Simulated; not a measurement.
# BSiH4O at 6 levels of theory: results, times and hardware

BSiH4O has 7 atoms, and is taken here as neutral and with spin multiplicity 2. A run at the CCSD(T)/def2-TZVPP level (160 basis functions) took 79 s, on 2 threads of an Arm Neoverse V1. Every run below took under five minutes.

Neighbour distances include: Si–O 2.11 Å, B–O 1.37 Å, Si–H 1.53 Å, O–H 0.96 Å. Single points, computed with an electronic-structure code. Settings: def2-TZVPP (160 functions); unrestricted. Hardware for each run: 2 threads of an Arm Neoverse V1.

| Method | Energy (hartree) | Correlation energy (hartree) | Wall time | Notes |
| --- | --- | --- | --- | --- |
| PBE-D4 | −391.68076 | – | 3.4 s |  |
| r²SCAN-D4 | −391.87026 | – | 8.0 s |  |
| B3LYP-D4 | −391.99672 | – | 4.2 s |  |
| PBE0-D4 | −391.71567 | – | 4.1 s |  |
| ωB97M-V | −391.89132 | – | 14 s |  |
| CCSD(T) | −391.31024 | −0.49372 | 79 s | 7 frozen orbitals |

No ratio to PBE-D4 is drawn for the higher levels, because of different settings or searches for a lower state.

The CCSD(T) run was launched with `dft run in.yaml --threads 2 --pin off --events-out ev --progress --plain --max-ram 4352MiB`.

Times are wall-clock times, each measured once on a shared host, where other jobs can slow it. The program was a development build of December 2026, and later builds may differ in speed. Unless noted, its times include a search for a lower state from other starts. Results belong to these settings; their convergence is not shown here.
